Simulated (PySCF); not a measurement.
C3H2ClNS2 at 2 levels of theory: results, times and hardware

C3H2ClNS2 (SMILES Sc1scnc1Cl) has 9 atoms, and is taken here as neutral and with spin multiplicity 1. A run at the PBE0/def2-SVP level (120 basis functions) took 3.8 s in PySCF, on 1 thread of an Intel Xeon 6975P-C (Granite Rapids).

Neighbour distances include: C–Cl 1.71 Å, C–S 1.73 to 1.74 Å, C–N 1.28 to 1.35 Å, C–C 1.37 Å. TDDFT calculation with polarisability, computed with PySCF 2.14.0 (with in-house routines). Settings: def2-SVPD (177 functions); density fitting. ωB97X-D (6 singlets) took 16 s on 1 thread of an Intel Xeon 6975P-C (Granite Rapids). Result: lowest singlet excitation 4.87 eV, HOMO–LUMO gap 8.80 eV.

The geometry is the same as above. Single point, run with PySCF 2.14.0 (with in-house routines). Settings: def2-SVP (120 functions); density fitting. PBE0 took 3.8 s on 1 thread of an Intel Xeon 6975P-C (Granite Rapids). Result: energy −1425.69744 hartree, HOMO–LUMO gap 5.42 eV, dipole 1.23 D.

Each time is the wall time of a single run on a host shared with other jobs, which makes it rough. Results belong to these settings; their convergence is not shown here.
